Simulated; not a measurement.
# C3H4S at 11 levels of theory: results, times and hardware

C3H4S (SMILES CC1=CS1) has 8 atoms, and is taken here as neutral and with spin multiplicity 1. A run at the CCSD(T)/def2-TZVPP level (191 basis functions) finished in 43 s, on 2 threads of an Arm Neoverse V2. Every run below took under a minute.

Neighbour distances: C–S 1.83 to 1.84 Å, C–C 1.27 to 1.46 Å, C–H 1.07 to 1.09 Å. Single points, computed with an electronic-structure code. Each one ran with 2 threads of an Arm Neoverse V2.

| Method | Basis | Energy (hartree) | Correlation energy (hartree) | HOMO–LUMO gap (eV) | Dipole (D) | Wall time | Notes |
| --- | --- | --- | --- | --- | --- | --- | --- |
| LDA | def2-TZVPP (191 functions) | −512.42122 | – | 2.91 | – | 1.1 s |  |
| BLYP-D4 | def2-TZVPP (191 functions) | −514.84166 | – | 3.00 | – | 1.8 s |  |
| B97M-V | def2-TZVPP (191 functions) | −514.78486 | – | 3.54 | – | 8.0 s |  |
| r²SCAN-D4 | def2-TZVPP (191 functions) | −514.78284 | – | 3.38 | 2.93 | 4.0 s | also forces |
| HSE06-D4 | def2-TZVPP (191 functions) | −514.58972 | – | 4.41 | – | 2.3 s |  |
| PBE0-D4 | def2-TZVPP (191 functions) | −514.60431 | – | 5.20 | – | 2.1 s |  |
| r²SCAN0-D4 | def2-TZVPP (191 functions) | −514.76472 | – | 5.42 | – | 3.7 s |  |
| B2PLYP | def2-TZVPP (191 functions) | −514.64739 | – | – | – | 4.1 s | 8 frozen orbitals |
| MP2 | def2-QZVPP (361 functions) | −514.14393 | −0.70553 | – | – | 17 s | 8 frozen orbitals |
| RPA@PBE | def2-TZVPP (191 functions) | −514.45930 | −1.07690 | – | – | 3.7 s | 8 frozen orbitals |
| CCSD(T) | def2-TZVPP (191 functions) | −514.14669 | −0.72510 | – | – | 43 s | 8 frozen orbitals |

At the same numerical settings on the same kind of machine, B2PLYP/def2-TZVPP took about 3.9 times as long as LDA/def2-TZVPP, RPA@PBE/def2-TZVPP about 3.5 times and CCSD(T)/def2-TZVPP about 41 times. No ratio to LDA/def2-TZVPP is drawn for r²SCAN-D4/def2-TZVPP or MP2/def2-QZVPP, since the runs differ in settings.

The CCSD(T)/def2-TZVPP run was launched with `dft run in.yaml --threads 2 --pin off --events-out ev --progress --plain --max-ram 4352MiB`.

Times are wall-clock times, each measured once on a host shared with other jobs, which makes it rough. The times of the program are those of a development build of December 2026. Unless noted, its times include a search for a lower state from other starts. Results belong to these settings; their convergence is not shown here.
